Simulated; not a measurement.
C2H6GeS at 2 levels of theory: results, times and hardware

C2H6GeS has 10 atoms, and is taken here with a charge of +1 and with spin multiplicity 2. A run at the HSE06/cc-pVTZ level (221 basis functions) finished in 19 s, on 4 threads of an Arm Neoverse V1.

Neighbour distances include: Ge–S 2.19 Å, Ge–C 1.93 to 1.94 Å, C–S 1.85 Å, Ge–H 1.53 Å. Single point with forces, run with an electronic-structure code. Settings: cc-pVTZ (221 functions); restricted open-shell. HSE06 took 19 s on 4 threads of an Arm Neoverse V1. Result: energy −2554.27124 hartree.

Another geometry was used too. Neighbour distances include: Ge–S 2.20 Å, Ge–C 1.91 to 1.96 Å, C–S 1.80 Å, Ge–H 1.51 Å. The geometry need not be a minimum. Single point with forces, run with an electronic-structure code. Settings: x2c-TZVPPall (236 functions); unrestricted. r²SCANh-D4 took 24 s on 4 threads of an Arm Neoverse V1. Result: energy −2577.55141 hartree.

The HSE06/cc-pVTZ run was launched with:
    dft run in.yaml --threads 4 --pin off --events-out ev --progress --plain --max-ram 10444MiB

Times are wall-clock times, each measured once on a shared host, where other jobs can slow it. The times of the program are those of a development build of December 2026. Unless noted, its times include a search for a lower state from other starts. Results belong to these settings; their convergence is not shown here.
